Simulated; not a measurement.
# The cost of calculations on C2H3FSi

C2H3FSi has 7 atoms, and is taken here as neutral and with spin multiplicity 1. A run at the CCSD(T)/def2-TZVPP level (177 basis functions) needed 40 s, on 2 threads of an Arm Neoverse V1.

Neighbour distances include: Si–C 1.67 Å, C–F 1.34 Å, C–C 1.30 Å, Si–H 1.48 Å. Single points, run with an electronic-structure code. Settings: def2-TZVPP (177 functions). Each one ran with 2 threads of an Arm Neoverse V1.

| Method | Energy (hartree) | Correlation energy (hartree) | HOMO–LUMO gap (eV) | Wall time | Notes |
| --- | --- | --- | --- | --- | --- |
| PBE-D4 | −466.99182 | – | – | 1.6 s |  |
| r²SCAN-D4 | −467.21610 | – | – | 3.5 s |  |
| B3LYP-D4 | −467.36380 | – | – | 2.3 s |  |
| PBE0-D4 | −467.01745 | – | 5.24 | 2.3 s |  |
| ωB97M-V | −467.24865 | – | – | 7.0 s |  |
| CCSD(T) | −466.55850 | −0.73359 | – | 40 s | 8 frozen orbitals |

With matching settings and hardware, r²SCAN-D4 took about 2.1 times as long as PBE-D4, ωB97M-V about 4.2 times and CCSD(T) about 24 times.

The CCSD(T) run was launched with `dft run in.yaml --threads 2 --pin off --events-out ev --progress --plain --max-ram 4352MiB`.

Each time is the wall time of a single run on a host shared with other jobs, which makes it rough. The times of the program are those of a development build of December 2026. Unless noted, its times include a search for a lower state from other starts. The results hold for the settings shown, and need not be converged.
